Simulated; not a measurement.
# The cost of calculations on NaSiNH3

NaSiNH3 has 6 atoms, and is taken here as neutral and with spin multiplicity 2. A run at the CCSD(T)/def2-TZVPP level (147 basis functions) needed 81 s, on 2 threads of an Arm Neoverse V2. Every run below took under five minutes.

Neighbour distances: Na–Si 2.85 Å, Si–N 1.73 Å, Si–H 1.52 Å, N–H 1.01 Å. Single points, run with an electronic-structure code. Settings: def2-TZVPP (147 functions); unrestricted. Each one ran with 2 threads of an Arm Neoverse V2.
- PBE-D4: 3.3 s; energy −508.02978 hartree
- r²SCAN-D4: 7.5 s; energy −508.26817 hartree
- B3LYP-D4: 3.8 s; energy −508.40264 hartree
- PBE0-D4: 3.7 s; energy −508.07071 hartree
- ωB97M-V: 15 s; energy −508.28881 hartree
- CCSD(T) (7 frozen orbitals): 81 s; energy −507.54345 hartree, correlation energy −0.54400 hartree

No ratio to PBE-D4 is drawn for the higher levels, because of different settings or searches for a lower state.

The CCSD(T) run was launched with `dft run in.yaml --threads 2 --pin off --events-out ev --progress --plain --max-ram 4352MiB`.

Each time is the wall time of a single run on a shared host, where other jobs can slow it. The program was a development build of December 2026, and later builds may differ in speed. Unless noted, its times include a search for a lower state from other starts. Results belong to these settings; their convergence is not shown here.
